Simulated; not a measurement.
Timings for PtPd2S6: PBE and r²SCAN

The system is a crystal of composition PtPd2S6. A run at the r²SCAN level (9 atoms, 6×6×6 k mesh) needed 85 s, on 4 threads of an Arm Neoverse V1.

Cell: 9 atoms, space group P-31m, edges of 6.171, 6.171 and 6.273 Å, angles of 90°, 90° and 120°, 22.98 Å³ per atom. Single points with forces and stress, computed with an electronic-structure code. Settings: no spin polarisation. Hardware for each run: 4 threads of an Arm Neoverse V1.

Method  Basis        k mesh  Gap (eV)  Pressure (GPa)  Largest force (eV/Å)  Wall time  Notes
PBE     PAW, 420 eV  3×3×4   1.15      0.0             0.008                 2.6 s
r²SCAN  PAW, 500 eV  6×6×6   1.15      −1.8            0.065                 85 s       also bands on a path, DOS, Bader charges, populations and fields on a grid

No cost ratio is given, since the runs differ in settings.

The r²SCAN run was launched with:
    dft run input.yaml --threads 4 --pin off --max-ram 8192MiB --backend cpu --events-out ev --progress --plain --runs-dir out

Times are wall-clock times, each measured once on a host shared with other jobs, which makes it rough. The times of the program are those of a development build of December 2026. Gaps are read on the k mesh, which can miss the band edges. The results hold for the settings shown, and need not be converged.
